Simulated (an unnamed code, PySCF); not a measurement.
Timings for CH7FOSi2: LDA, CCSD(T) and more

CH7FOSi2 (SMILES CO[SiH2][SiH2]F) has 12 atoms, and is taken here as neutral and with spin multiplicity 1. A run at the CCSD(T)/def2-TZVPP level (275 basis functions) finished in 76 s in the unnamed code, on 4 threads of an Intel Xeon 6975P-C (Granite Rapids).

Neighbour distances include: Si–Si 2.36 Å, Si–F 1.61 Å, Si–O 1.64 Å, C–O 1.41 Å. Single points, computed with the unnamed code. Hardware for each run: 4 threads of an Intel Xeon 6975P-C (Granite Rapids).

Method     Basis                         Energy (hartree)  Correlation energy (hartree)  HOMO–LUMO gap (eV)  Dipole (D)  Wall time  Notes
LDA        def2-TZVPP (275 functions)    −792.65460        –                             4.53                –           1.2 s
revPBE-D4  def2-TZVPP (275 functions)    −796.38711        –                             4.79                –           1.8 s
B97M-V     def2-TZVPP (275 functions)    −796.35489        –                             5.24                –           8.5 s
r²SCAN-D4  def2-TZVPP (275 functions)    −796.40588        –                             5.29                0.45        3.3 s      also forces
BHLYP-D4   def2-TZVPP (275 functions)    −796.47939        –                             9.07                –           2.4 s
HSE06-D4   def2-TZVPP (275 functions)    −796.07118        –                             6.12                –           2.6 s
PBE0-D4    def2-TZVPP (275 functions)    −796.09516        –                             6.89                –           3.1 s
B2PLYP     def2-TZVPP (275 functions)    −796.18031        –                             –                   –           4.9 s      13 frozen orbitals
MP2        x2c-TZVPPall (275 functions)  −796.57658        −0.90326                      –                   –           1.9 s      13 frozen orbitals; density fitting
RPA@PBE    def2-TZVPP (275 functions)    −795.75755        −1.51262                      –                   –           6.0 s      13 frozen orbitals
CCSD(T)    def2-TZVPP (275 functions)    −795.30310        −0.98649                      –                   –           76 s       13 frozen orbitals

At the same numerical settings on the same kind of machine, B2PLYP/def2-TZVPP took about 4.1 times as long as LDA/def2-TZVPP, RPA@PBE/def2-TZVPP about 5.0 times and CCSD(T)/def2-TZVPP about 63 times. No ratio to LDA/def2-TZVPP is drawn for r²SCAN-D4/def2-TZVPP or MP2/x2c-TZVPPall, since the runs differ in settings.

Another geometry was used too. Neighbour distances include: Si–Si 2.28 Å, Si–F 1.62 Å, Si–O 1.63 Å, C–O 1.39 Å. TDDFT calculations with polarisability, run with PySCF 2.14.0 (with in-house routines). Settings: density fitting. Hardware for each run: 1 thread of an Arm Neoverse V2.

Method  Basis                      Lowest singlet excitation (eV)  HOMO–LUMO gap (eV)  Notes
KT3     pcSseg-0 (67 functions)    4.92                            4.85                1 singlet
PBE0    def2-SVPD (170 functions)  6.02                            7.33                6 singlets and 2 triplets

The CCSD(T)/def2-TZVPP run was launched with:
    dft run in.yaml --threads 4 --pin off --events-out ev --progress --plain --max-ram 10444MiB

Times are wall-clock times, each measured once on a shared host, where other jobs can slow it. The unnamed code was a development build of December 2026, and later builds may differ in speed. Unless noted, its times include a search for a lower state from other starts. Results belong to these settings; their convergence is not shown here.
